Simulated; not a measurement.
# Ga3P3 at 3 levels of theory: results, times and hardware

Ga3P3 has 6 atoms, and is taken here with a charge of −1 and with spin multiplicity 2. A run at the PBE0-D4/def2-TZVPD level (291 basis functions) finished in 47 s, on 4 threads of an Arm Neoverse N1. Every run below took under a minute.

Neighbour distances: Ga–Ga 2.77 Å, Ga–P 2.45 to 2.77 Å, P–P 2.24 to 2.28 Å. Single points, computed with an electronic-structure code. Settings: def2-TZVPD (291 functions); unrestricted; no search from other starts. Each one ran with 4 threads of an Arm Neoverse N1.

| Method | Energy (hartree) | Wall time | Notes |
| --- | --- | --- | --- |
| PBE-D4 | −6797.52258 | 20 s | started from an earlier run |
| revPBE-D4 | −6798.25864 | 22 s | started from an earlier run |
| PBE0-D4 | −6797.69821 | 47 s |  |

No ratio to PBE-D4 is drawn for PBE0-D4, since the runs differ in settings. The highest filled level lies above zero in at least one run, where the extra charge is then held only by the finite basis.

The PBE0-D4 run was launched with `dft run in.yaml --threads 4 --pin off --events-out ev --progress --plain --max-ram 4787MiB`.

Times are wall-clock times, each measured once on a host shared with other jobs, which makes it rough. The times of the program are those of a development build of December 2026. Results belong to these settings; their convergence is not shown here.
